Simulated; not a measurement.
# GePNH6O: results and run times by method

GePNH6O (SMILES NP[O][GeH3]) has 10 atoms, and is taken here as neutral and with spin multiplicity 1. A run at the CCSD(T)/def2-SVP level (108 basis functions) took 13 s, on 2 threads of an Arm Neoverse V1.

Neighbour distances include: Ge–O 1.82 Å, P–O 1.68 Å, P–N 1.70 Å, Ge–H 1.53 to 1.54 Å. Single points, run with an electronic-structure code. Hardware for each run: 2 threads of an Arm Neoverse V1.
- PBE0 (def2-TZVPD, 228 functions; also forces): 11 s; energy −2551.50716 hartree, HOMO–LUMO gap 6.45 eV, dipole 1.64 D
- MP2 (def2-TZVPP, 236 functions; 16 frozen orbitals): 6.9 s; energy −2549.89054 hartree, correlation energy −0.86833 hartree
- CCSD(T) (def2-SVP, 108 functions; 16 frozen orbitals): 13 s; energy −2549.22970 hartree, correlation energy −0.76621 hartree

No ratio to PBE0/def2-TZVPD is drawn for MP2/def2-TZVPP or CCSD(T)/def2-SVP, since the runs differ in settings.

Another geometry was used too. Neighbour distances include: Ge–O 1.76 Å, P–O 1.64 Å, P–N 1.72 Å, Ge–H 1.49 to 1.50 Å. Single point, computed with an electronic-structure code. Settings: def2-SVP (108 functions); no search from other starts. r²SCAN-D4 took 2.4 s on 2 threads of an Arm Neoverse V1. Result: energy −2551.37476 hartree.

The CCSD(T)/def2-SVP run was launched with `dft run input.yaml --threads 2 --pin off --max-ram 4350MiB --events-out events.jsonl --progress --plain --runs-dir runs`.

Times are wall-clock times, each measured once on a host shared with other jobs, which makes it rough. The times of the program are those of a development build of December 2026. Unless noted, its times include a search for a lower state from other starts. Results belong to these settings; their convergence is not shown here.
